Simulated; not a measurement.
# Si3H5F2: results and run times by method

Si3H5F2 (SMILES F[SiH](F)[SiH2][SiH2+]) has 10 atoms, and is taken here with a charge of +1 and with spin multiplicity 1. A run at the r²SCAN-D4/def2-SVP level (107 basis functions) needed 2.7 s, on 2 threads of an Intel Xeon Platinum 8259CL (Cascade Lake). Every run below took under ten seconds.

Neighbour distances: Si–Si 2.35 to 2.38 Å, Si–F 1.59 to 1.61 Å, Si–H 1.44 to 1.47 Å. Single points, run with an electronic-structure code. Each one ran with 2 threads of an Intel Xeon Platinum 8259CL (Cascade Lake).
- r²SCAN-D4 (def2-SVP, 107 functions; no search from other starts): 2.7 s; energy −1070.34799 hartree, HOMO–LUMO gap 2.75 eV
- HF (STO-3G, 42 functions): 0.40 s; energy −1055.64010 hartree

No ratio is drawn from the two times, since the runs differ in settings.

The r²SCAN-D4/def2-SVP run was launched with `dft run input.yaml --threads 2 --pin off --max-ram 4350MiB --events-out events.jsonl --progress --plain --runs-dir runs`.

Each time is the wall time of a single run on a host shared with other jobs, which makes it rough. The times of the program are those of a development build of December 2026. Unless noted, its times include a search for a lower state from other starts. Results belong to these settings; their convergence is not shown here.
